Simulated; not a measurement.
The cost of calculations on HfGa31O48

The system is a supercell of composition HfGa31O48. A run at the HSE06 level (80 atoms, 1×1×1 k mesh) took 5.8 min, on 8 threads of an Intel Xeon Platinum 8259CL (Cascade Lake), building on an earlier run. Every run below took under ten minutes.

Cell: 80 atoms, edges of 10.798 Å, angles of 55.9°, 10.06 Å³ per atom. Single points with forces, computed with an electronic-structure code. Settings: spin-polarised; total moment held. Each run used 8 threads of an Intel Xeon Platinum 8259CL (Cascade Lake).

Method  Basis                         k mesh         Gap (eV)  Largest force (eV/Å)  Net moment (μB)  Wall time  Notes
PBE     PAW (an earlier set), 420 eV  2×2×2 shifted  none      0.060                 1.00             2.4 min    started from an earlier run; also populations, field gradients and analysis of states
r²SCAN  PAW (an earlier set), 500 eV  1×1×1          0.06      0.077                 1.00             47 s
HSE06   PAW (an earlier set), 420 eV  1×1×1          0.32      0.109                 1.00             5.8 min    started from an earlier run; also populations, field gradients and analysis of states

No ratio to PBE is drawn for r²SCAN or HSE06, since the runs differ in settings. At one k point in this cell, the results of HSE06 may be off.

The HSE06 run was launched with:
    dft run input.yaml --threads 8 --pin off --max-ram 19783MiB --backend cpu --events-out ev --progress --plain --runs-dir out

Times are wall-clock times, each measured once on a shared host, where other jobs can slow it. The program was a development build of December 2026, and later builds may differ in speed. With spin, its times can include a search for a lower state. Gaps lie between the cell's highest filled and lowest empty level on the k mesh. The 1×1×1 mesh is coarse, and a denser one would cost more. Results belong to these settings; their convergence is not shown here.
